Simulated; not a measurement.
What r²SCAN and CCSD(T) cost for C3H8GeN2

C3H8GeN2 (SMILES CC[NH][GeH2][C]#N) has 14 atoms, and is taken here as neutral and with spin multiplicity 1. A run at the CCSD(T)/def2-SVP level (142 basis functions) needed 31 s, on 4 threads of an Arm Neoverse V1.

Neighbour distances include: Ge–N 1.83 Å, Ge–C 1.96 Å, C–N 1.17 to 1.46 Å, C–C 1.53 Å. Single points, computed with an electronic-structure code. Each one ran with 4 threads of an Arm Neoverse V1.

Method   Basis                       Energy (hartree)  Correlation energy (hartree)  Wall time  Notes
MP2      def2-TZVPP (315 functions)  −2303.77344       −1.16029                      8.7 s      14 frozen orbitals
CCSD(T)  def2-SVP (142 functions)    −2303.13727       −1.04904                      31 s       14 frozen orbitals

No cost ratio is given, since the runs differ in settings.

Another geometry was used too. Neighbour distances include: Ge–N 1.80 Å, Ge–C 1.92 Å, C–N 1.14 to 1.45 Å, C–C 1.52 Å. Single point, computed with an electronic-structure code. Settings: def2-SVP (142 functions); no search from other starts. r²SCAN-D4 took 2.0 s on 4 threads of an Arm Neoverse V1. Result: energy −2305.04788 hartree.

The CCSD(T)/def2-SVP run was launched with:
    dft run input.yaml --threads 4 --pin off --max-ram 7830MiB --events-out events.jsonl --progress --plain --runs-dir runs

Times are wall-clock times, each measured once on a shared host, where other jobs can slow it. The times of the program are those of a development build of December 2026. Unless noted, its times include a search for a lower state from other starts. The results hold for the settings shown, and need not be converged.
